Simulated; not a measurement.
# How long does CCSD(T) take for C5H7FO?

C5H7FO (SMILES FC1=CCCCO1) has 14 atoms, and is taken here as neutral and with spin multiplicity 1. A run at the CCSD(T)/def2-SVP level (133 basis functions) took 6.6 s, on 4 threads of an AMD EPYC 9R45 (Zen 5). Every run below took under ten seconds.

Neighbour distances: C–F 1.33 Å, C–O 1.34 to 1.43 Å, C–C 1.34 to 1.53 Å, C–H 1.09 to 1.11 Å. Single points, run with an electronic-structure code. Each one ran with 4 threads of an AMD EPYC 9R45 (Zen 5).

| Method | Basis | Energy (hartree) | Correlation energy (hartree) | Wall time | Notes |
| --- | --- | --- | --- | --- | --- |
| MP2 | def2-TZVPP (315 functions) | −369.13763 | −1.29877 | 2.4 s | 7 frozen orbitals |
| CCSD(T) | def2-SVP (133 functions) | −368.53566 | −1.12505 | 6.6 s | 7 frozen orbitals |

No cost ratio is given, since the runs differ in settings.

Another geometry was used too. Neighbour distances: C–F 1.34 Å, C–O 1.35 to 1.42 Å, C–C 1.32 to 1.53 Å, C–H 1.08 to 1.10 Å. Single point, run with an electronic-structure code. Settings: def2-SVP (133 functions); no search from other starts. r²SCAN-D4 took 0.56 s on 4 threads of an AMD EPYC 9R45 (Zen 5). Result: energy −369.31591 hartree.

The CCSD(T)/def2-SVP run was launched with `dft run input.yaml --threads 4 --pin off --max-ram 7830MiB --events-out events.jsonl --progress --plain --runs-dir runs`.

Each time is the wall time of a single run on a shared host, where other jobs can slow it. The times of the program are those of a development build of December 2026. Unless noted, its times include a search for a lower state from other starts. The results hold for the settings shown, and need not be converged.
